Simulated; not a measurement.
# Timings for Ga32N31I: PBEsol and HSE06

The system is a supercell of composition Ga32N31I with a charge of +2 per cell. A run at the HSE06 level (64 atoms, 1×1×1 shifted k mesh) needed 14 s, on one NVIDIA GB200 GPU and 8 threads of an Arm Neoverse V2. Every run below took under a minute.

Cell: 64 atoms, edges of 8.996 Å, angles of 90°, 11.38 Å³ per atom. Single point with forces, populations and analysis of states, computed with an electronic-structure code. Settings: plane waves to 420 eV with PAW; a 1×1×1 shifted k mesh; no spin polarisation; symmetry off. HSE06 took 14 s on one NVIDIA GB200 GPU and 8 threads of an Arm Neoverse V2. Result: gap 4.12 eV, largest force 0.104 eV/Å.

Starting cell: 64 atoms, edges of 8.996 Å, angles of 90°, 11.38 Å³ per atom. Its atoms' positions may differ from those above. Relaxation of the atoms, computed with an electronic-structure code. Further output: populations. Settings: plane waves to 420 eV with PAW; a 1×1×1 shifted k mesh; no spin polarisation; symmetry off. PBEsol took 5.1 s on one NVIDIA GB200 GPU and 8 threads of an Arm Neoverse V2. Result: gap 2.82 eV.

The HSE06 run was launched with `dft run in.yaml --threads 8 --pin off --max-ram 118750MiB --runs-dir r --events-out ev --progress --plain --backend cuda --devices 0, --max-vram 170GiB`.

Each time is the wall time of a single run on a host shared with other jobs, which makes it rough. Other jobs may have used the GPU too. The times of the program are those of a development build of December 2026. Gaps lie between the cell's highest filled and lowest empty level on the k mesh. The 1×1×1 mesh is coarse, and a denser one would cost more. The results hold for the settings shown, and need not be converged.
